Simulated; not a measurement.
# The cost of calculations on P4

P4 has 4 atoms, and is taken here with a charge of −1 and with spin multiplicity 2. A run at the PBE0-D4/def2-TZVPD level (172 basis functions) needed 20 s, on 4 threads of an Arm Neoverse V1, building on an earlier run.

Neighbour distances: P–P 2.20 Å. Single points, computed with an electronic-structure code. Settings: def2-TZVPD (172 functions); unrestricted; no search from other starts; started from an earlier run. Each run used 4 threads of an Arm Neoverse V1.
- PBE-D4: 8.5 s; energy −1364.89740 hartree
- r²SCAN-D4: 61 s; energy −1365.40009 hartree
- PBE0-D4: 20 s; energy −1364.99331 hartree

No ratio to PBE-D4 is drawn for r²SCAN-D4 or PBE0-D4, because of a start from an earlier run. The highest filled level lies above zero in at least one run, where the extra charge is then held only by the finite basis.

The PBE0-D4 run was launched with `dft run in.yaml --threads 4 --pin off --events-out ev --progress --plain --max-ram 3916MiB`.

Each time is the wall time of a single run on a shared host, where other jobs can slow it. The program was a development build of December 2026, and later builds may differ in speed. Results belong to these settings; their convergence is not shown here.
